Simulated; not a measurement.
What PBEsol and r²SCAN cost for K2SnS3

The system is a crystal of composition K2SnS3. A relaxation of cell and atoms at the r²SCAN+rVV10 level (6 atoms, 6×6×6 k mesh) needed 2.2 min, on 2 threads of an AMD EPYC 7R13 (Zen 3).

Starting cell: 6 atoms, space group Imm2, edges of 8.133 Å, angles of 151.2°, 60.8° and 127.7°, 33.87 Å³ per atom. Relaxation of cell and atoms, run with an electronic-structure code. Settings: plane waves to 500 eV with PAW; a 6×6×6 k mesh; no spin polarisation. r²SCAN+rVV10 took 2.2 min on 2 threads of an AMD EPYC 7R13 (Zen 3). Result: relaxed volume 33.87 Å³/atom, gap 1.37 eV.

Starting cell: 6 atoms, space group Imm2, edges of 7.611 Å, angles of 146.1°, 60.4° and 131.6°, 30.35 Å³ per atom. Relaxation of cell and atoms, run with an electronic-structure code. Further output: fields on a grid. Settings: plane waves to 420 eV with PAW; a 6×6×6 k mesh; no spin polarisation. PBEsol took 1.8 min on 2 threads of an AMD EPYC 7R13 (Zen 3). Result: relaxed volume 33.87 Å³/atom, gap 0.99 eV.

The r²SCAN+rVV10 run was launched with:
    dft run input.yaml --threads 2 --pin off --max-ram 20275MiB --backend cpu --events-out ev --progress --plain --runs-dir out

Times are wall-clock times, each measured once on a shared host, where other jobs can slow it. The program was a development build of December 2026, and later builds may differ in speed. Gaps are read on the k mesh, which can miss the band edges. Results belong to these settings; their convergence is not shown here.
